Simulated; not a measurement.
# What HF and r²SCAN cost for CH6BFGe

CH6BFGe has 10 atoms, and is taken here as neutral and with spin multiplicity 1. A run at the r²SCAN-D4/def2-SVP level (104 basis functions) needed 6.3 s, on 2 threads of an Intel Xeon at 2.5 GHz (Skylake/Cascade Lake). Every run below took under ten seconds.

Neighbour distances: Ge–F 1.80 Å, B–C 1.60 Å, C–H 1.09 Å, B–H 1.18 to 1.30 Å. No bond of normal length joins CH6B and GeF, which come within 1.99 Å. Single points, run with an electronic-structure code. Hardware for each run: 2 threads of an Intel Xeon at 2.5 GHz (Skylake/Cascade Lake).

| Method | Basis | Energy (hartree) | Wall time | Notes |
| --- | --- | --- | --- | --- |
| r²SCAN-D4 | def2-SVP (104 functions) | −2242.93673 | 6.3 s | no search from other starts |
| HF | STO-3G (39 functions) | −2214.98954 | 1.4 s |  |

No cost ratio is given, since the runs differ in settings.

The r²SCAN-D4/def2-SVP run was launched with `dft run input.yaml --threads 2 --pin off --max-ram 4350MiB --events-out events.jsonl --progress --plain --runs-dir runs`.

Each time is the wall time of a single run on a host shared with other jobs, which makes it rough. The times of the program are those of a development build of December 2026. Unless noted, its times include a search for a lower state from other starts. The results hold for the settings shown, and need not be converged.
